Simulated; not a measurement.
# Timings for LiSiNH2Te: HF and r²SCAN

LiSiNH2Te (SMILES [Li][NH][SiH]=[Te]) has 6 atoms, and is taken here as neutral and with spin multiplicity 1. A run at the r²SCAN-D4/def2-SVP level (77 basis functions) took 2.0 s, on 1 thread of an Arm Neoverse V2.

Neighbour distances include: Si–Te 2.33 Å, Si–N 1.68 Å, Li–N 1.76 Å, Si–H 1.49 Å. Single points, run with an electronic-structure code. Each one ran with 1 thread of an Arm Neoverse V2.

| Method | Basis | Energy (hartree) | Wall time | Notes |
| --- | --- | --- | --- | --- |
| r²SCAN-D4 | def2-SVP (77 functions) | −620.96218 | 2.0 s | no search from other starts; core potential |
| HF | STO-3G (48 functions) | −6895.00294 | 0.44 s |  |

No ratio is drawn from the two times, since the runs differ in settings.

The r²SCAN-D4/def2-SVP run was launched with `dft run input.yaml --threads 1 --pin off --max-ram 2610MiB --events-out events.jsonl --progress --plain --runs-dir runs`.

Times are wall-clock times, each measured once on a host shared with other jobs, which makes it rough. The program was a development build of December 2026, and later builds may differ in speed. Unless noted, its times include a search for a lower state from other starts. The results hold for the settings shown, and need not be converged.
